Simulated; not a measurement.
# C2H4BeF: results and run times by method

C2H4BeF has 8 atoms, and is taken here with a charge of +1 and with spin multiplicity 1. A run at the r²SCAN-D4/def2-SVP level (71 basis functions) took 2.6 s, on 1 thread of an Arm Neoverse N1. Every run below took under ten seconds.

Neighbour distances: Be–F 1.34 Å, C–C 1.36 Å, Be–C 1.99 to 2.00 Å, C–H 1.09 Å. Single points, run with an electronic-structure code. Each run used 1 thread of an Arm Neoverse N1.

| Method | Basis | Energy (hartree) | Wall time | Notes |
| --- | --- | --- | --- | --- |
| r²SCAN-D4 | def2-SVP (71 functions) | −192.70233 | 2.6 s | no search from other starts |
| HF | STO-3G (24 functions) | −189.44828 | 0.35 s |  |

No cost ratio is given, since the runs differ in settings.

The r²SCAN-D4/def2-SVP run was launched with `dft run input.yaml --threads 1 --pin off --max-ram 2610MiB --events-out events.jsonl --progress --plain --runs-dir runs`.

Times are wall-clock times, each measured once on a shared host, where other jobs can slow it. The program was a development build of December 2026, and later builds may differ in speed. Unless noted, its times include a search for a lower state from other starts. Results belong to these settings; their convergence is not shown here.
